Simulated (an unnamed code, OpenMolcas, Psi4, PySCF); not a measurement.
# CH2N2 at 16 levels of theory: results, times and hardware

CH2N2 (SMILES N#CN) has 5 atoms, and is taken here as neutral and with spin multiplicity 3, which need not be its ground state.

Neighbour distances: C–N 1.15 to 1.34 Å, N–H 1.01 Å. Single points, computed with the unnamed code. Settings: STO-3G (17 functions); unrestricted. Each one ran with 1 thread of an Arm Neoverse V1.

| Method | Energy (hartree) | Correlation energy (hartree) | Wall time | Notes |
| --- | --- | --- | --- | --- |
| PBE | −146.39494 | – | 4.2 s |  |
| SVWN5 | −145.30351 | – | 2.7 s |  |
| r²SCAN | −146.50626 | – | 9.3 s |  |
| HF | −145.76249 | – | 0.34 s |  |
| B3LYP | −146.56002 | – | 4.5 s |  |
| PBE0 | −146.41718 | – | 3.9 s |  |
| ωB97M-V | −146.55655 | – | 53 s |  |
| B2PLYP | −146.33692 | – | 3.6 s | 3 frozen orbitals |
| MP2 | −145.87566 | −0.11316 | 0.36 s | 3 frozen orbitals |
| RPA@PBE | −146.00799 | −0.27722 | 8.4 s | 3 frozen orbitals |
| CCSD(T) | −145.92665 | −0.16416 | 0.58 s | 3 frozen orbitals |
| full CI | −145.93145 | – | 2.1 min | 3 frozen orbitals |

No ratio to PBE is drawn for the higher levels, because of different settings or searches for a lower state. MP2 gives 69 % of the correlation energy of CCSD(T). The T1 diagnostic reaches 0.055, so coupled cluster is less dependable here than usual.

The geometry is the same as above. Single points, run with Psi4 1.11. Settings: def2-TZVP (105 functions); unrestricted.

| Method | Energy (hartree) | Correlation energy (hartree) | Dipole (D) | Hardware | Notes |
| --- | --- | --- | --- | --- | --- |
| PBE | −148.45137 | – | 2.65 | 1 thread, AMD EPYC 7R43 (Zen 3) |  |
| r²SCAN | −148.53567 | – | 4.19 | 1 thread, Intel Xeon 6975P-C (Granite Rapids) | also forces |
| HF | −147.75717 | – | 4.37 | 1 thread, Intel Xeon Platinum 8375C (Ice Lake) |  |
| B3LYP | −148.62244 | – | 4.26 | 1 thread, Intel Xeon 6975P-C (Granite Rapids) |  |
| DSD-PBEP86 | −148.34538 | – | – | 1 thread, Intel Xeon Platinum 8259CL (Cascade Lake) | 3 frozen orbitals; density fitting for correlation |
| MP2 | −148.24618 | −0.48902 | – | 1 thread, Intel Xeon Platinum 8375C (Ice Lake) | 3 frozen orbitals |
| MP3 | −148.26867 | −0.51150 | – | 1 thread, Intel Xeon Platinum 8259CL (Cascade Lake) | 3 frozen orbitals |
| CCSD | −148.27640 | −0.51924 | – | 1 thread, Intel Xeon Platinum 8375C (Ice Lake) | 3 frozen orbitals |

MP2 gives 94 % of the correlation energy of CCSD. The T1 diagnostic reaches 0.050, so coupled cluster is less dependable here than usual.

The geometry is the same as above. Single points, run with PySCF 2.14.0. Settings: def2-TZVP (105 functions); unrestricted. Each run used 1 thread of an Arm Neoverse V2.

| Method | Energy (hartree) | Correlation energy (hartree) | Dipole (D) | Notes |
| --- | --- | --- | --- | --- |
| revPBE | −148.58902 | – | 2.73 |  |
| r²SCAN | −148.53567 | – | 4.19 |  |
| B3LYP | −148.62244 | – | 4.26 |  |
| B2PLYP | −148.49184 | – | – | 3 frozen orbitals |
| CCSD(T) | −148.30436 | −0.55553 | – | 3 frozen orbitals |

⟨S²⟩ of the unrestricted determinant reaches 2.19, against 2.00 for a pure spin state.

The geometry is the same as above. Single points, computed with OpenMolcas 26.06.

| Method | Basis | Energy (hartree) | Dipole (D) | Hardware | Notes |
| --- | --- | --- | --- | --- | --- |
| PBE | def2-TZVP (105 functions) | −148.44808 | 7.24 | 1 thread, Arm Neoverse V2 | unrestricted |
| r²SCAN | def2-TZVP (105 functions) | −148.53831 | 3.25 | 1 thread, Arm Neoverse V2 | unrestricted |
| HF | def2-TZVP (105 functions) | −147.75717 | 4.37 | 1 thread, Arm Neoverse V2 | unrestricted |
| B3LYP | def2-TZVP (105 functions) | −148.62244 | 4.26 | 1 thread, Arm Neoverse V2 | unrestricted |
| CCSD(T) | ANO-L-VDZP (52 functions) | −148.19140 | – | 1 thread, Arm Neoverse V1 | 3 frozen orbitals; restricted open-shell |

The CCSD(T)/def2-TZVP run was launched with `OMP_NUM_THREADS=1 python input.py`.

Times are wall-clock times, each measured once on a host shared with other jobs, which makes it rough. The times of the unnamed code are those of a development build of December 2026. Unless noted, its times include a search for a lower state from other starts. The results hold for the settings shown, and need not be converged.
